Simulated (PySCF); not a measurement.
# Timings for C6H13FSi: CAM-B3LYP and mPW1PW91

C6H13FSi (SMILES FCC1CC[SiH2]CC1) has 21 atoms, and is taken here as neutral and with spin multiplicity 1. An NMR calculation at the mPW1PW91/pcSseg-1 level (208 basis functions) finished in 31 s in PySCF, on 1 thread of an Arm Neoverse V2.

Neighbour distances include: Si–C 1.90 Å, C–F 1.38 Å, C–C 1.53 Å, Si–H 1.47 Å. NMR calculations, run with PySCF 2.14.0 (with in-house routines). Settings: density fitting. Each one ran with 1 thread of an Arm Neoverse V2.
- CAM-B3LYP (def2-SVP, 181 functions): 30 s; mean C shielding 159.7 ppm, mean H shielding 29.69 ppm, HOMO–LUMO gap 11.45 eV
- mPW1PW91 (pcSseg-1, 208 functions; continuum solvent, water): 31 s; mean C shielding 148.8 ppm, mean H shielding 29.44 ppm, HOMO–LUMO gap 9.06 eV

No cost ratio is given, since the runs differ in settings.

Each time is the wall time of a single run on a host shared with other jobs, which makes it rough. The results hold for the settings shown, and need not be converged.
